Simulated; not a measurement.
# How long does B3LYP take for CH7NOSi2?

CH7NOSi2 (SMILES O[SiH2][SiH]1CN1) has 12 atoms, and is taken here as neutral and with spin multiplicity 3, which need not be its ground state. A run at the B3LYP-D3(BJ)/6-31++G** level (140 basis functions) took 15 s, on 4 threads of an Intel Xeon Platinum 8175M (Skylake). Every run below took under a minute.

Neighbour distances include: Si–Si 2.33 Å, Si–O 1.66 Å, Si–N 1.74 Å, Si–C 1.84 Å. Single point with forces, run with an electronic-structure code. Settings: 6-31++G** (140 functions); restricted open-shell. B3LYP-D3(BJ) took 15 s on 4 threads of an Intel Xeon Platinum 8175M (Skylake). Result: energy −751.16065 hartree, dipole 2.49 D.

Another geometry was used too. Neighbour distances include: Si–Si 2.41 Å, Si–O 1.74 Å, Si–N 1.64 Å, Si–C 1.63 Å. No bond of normal length joins CH6NOSi2 and H, which come within 1.34 Å. The geometry need not be a minimum. Single point, computed with an electronic-structure code. Settings: 6-31++G** (140 functions); unrestricted. r²SCAN-D4 took 15 s on 4 threads of an Intel Xeon Platinum 8175M (Skylake). Result: energy −750.85830 hartree.

The B3LYP-D3(BJ) run was launched with `dft run in.yaml --threads 4 --pin off --events-out ev --progress --plain --max-ram 10444MiB`.

Times are wall-clock times, each measured once on a shared host, where other jobs can slow it. The program was a development build of December 2026, and later builds may differ in speed. Unless noted, its times include a search for a lower state from other starts. Results belong to these settings; their convergence is not shown here.
